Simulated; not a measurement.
# The cost of calculations on CH6AlB

CH6AlB has 9 atoms, and is taken here as neutral and with spin multiplicity 1. A run at the CCSD(T)/def2-TZVPP level (188 basis functions) took 26 s, on 2 threads of an Arm Neoverse V2. Every run below took under a minute.

Neighbour distances include: Al–C 1.90 Å, Al–B 2.00 Å, B–C 1.65 Å, Al–H 1.57 to 1.86 Å. Single points, run with an electronic-structure code. Settings: def2-TZVPP (188 functions). Hardware for each run: 2 threads of an Arm Neoverse V2.
- PBE-D4: 1.8 s; energy −308.74600 hartree
- r²SCAN-D4: 4.0 s; energy −308.91621 hartree
- B3LYP-D4: 2.8 s; energy −309.02825 hartree
- PBE0-D4: 2.6 s; energy −308.78664 hartree, HOMO–LUMO gap 5.92 eV
- ωB97M-V: 8.0 s; energy −308.91842 hartree
- CCSD(T) (7 frozen orbitals): 26 s; energy −308.38413 hartree, correlation energy −0.44397 hartree

On like hardware and at like settings, r²SCAN-D4 took about 2.2 times as long as PBE-D4, ωB97M-V about 4.5 times and CCSD(T) about 14 times.

The CCSD(T) run was launched with `dft run in.yaml --threads 2 --pin off --events-out ev --progress --plain --max-ram 4352MiB`.

Times are wall-clock times, each measured once on a host shared with other jobs, which makes it rough. The times of the program are those of a development build of December 2026. Unless noted, its times include a search for a lower state from other starts. Results belong to these settings; their convergence is not shown here.
